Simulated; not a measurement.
# What HF and r²SCAN cost for CH2AlSeSi

CH2AlSeSi (SMILES [Se][Si]1=[CH][AlH]1) has 6 atoms, and is taken here as neutral and with spin multiplicity 2. A run at the r²SCAN-D4/def2-SVP level (92 basis functions) took 3.6 s, on 2 threads of an Arm Neoverse V2. Every run below took under ten seconds.

Neighbour distances include: Si–Se 2.14 Å, Al–Si 2.49 Å, Si–C 1.86 Å, Al–C 1.94 Å. Single points, computed with an electronic-structure code. Settings: unrestricted. Each one ran with 2 threads of an Arm Neoverse V2.

| Method | Basis | Energy (hartree) | Wall time | Notes |
| --- | --- | --- | --- | --- |
| r²SCAN-D4 | def2-SVP (92 functions) | −2972.15392 | 3.6 s | no search from other starts |
| HF | STO-3G (43 functions) | −2936.56877 | 1.4 s |  |

No cost ratio is given, since the runs differ in settings. ⟨S²⟩ of the unrestricted determinant reaches 1.20, against 0.75 for a pure spin state.

The r²SCAN-D4/def2-SVP run was launched with `dft run input.yaml --threads 2 --pin off --max-ram 4350MiB --events-out events.jsonl --progress --plain --runs-dir runs`.

Times are wall-clock times, each measured once on a shared host, where other jobs can slow it. The program was a development build of December 2026, and later builds may differ in speed. Unless noted, its times include a search for a lower state from other starts. Results belong to these settings; their convergence is not shown here.
